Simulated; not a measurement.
# Sn2NH7: results and run times by method

Sn2NH7 has 10 atoms, and is taken here as neutral and with spin multiplicity 1. A run at the CCSD(T)/def2-SVP level (101 basis functions) finished in 11 s, on 2 threads of an Arm Neoverse V2. Every run below took under a minute.

Neighbour distances: Sn–N 2.35 Å, Sn–H 1.79 to 1.95 Å, N–H 1.02 to 1.03 Å. Single points, computed with an electronic-structure code. Settings: core potential. Each one ran with 2 threads of an Arm Neoverse V2.

| Method | Basis | Energy (hartree) | Correlation energy (hartree) | Wall time | Notes |
| --- | --- | --- | --- | --- | --- |
| MP2 | def2-TZVPP (229 functions) | −486.12332 | −0.90263 | 5.7 s | 9 frozen orbitals |
| CCSD(T) | def2-SVP (101 functions) | −485.61940 | −0.48375 | 11 s | 9 frozen orbitals |

No cost ratio is given, since the runs differ in settings.

The CCSD(T)/def2-SVP run was launched with `dft run input.yaml --threads 2 --pin off --max-ram 4350MiB --events-out events.jsonl --progress --plain --runs-dir runs`.

Each time is the wall time of a single run on a host shared with other jobs, which makes it rough. The program was a development build of December 2026, and later builds may differ in speed. Unless noted, its times include a search for a lower state from other starts. The results hold for the settings shown, and need not be converged.
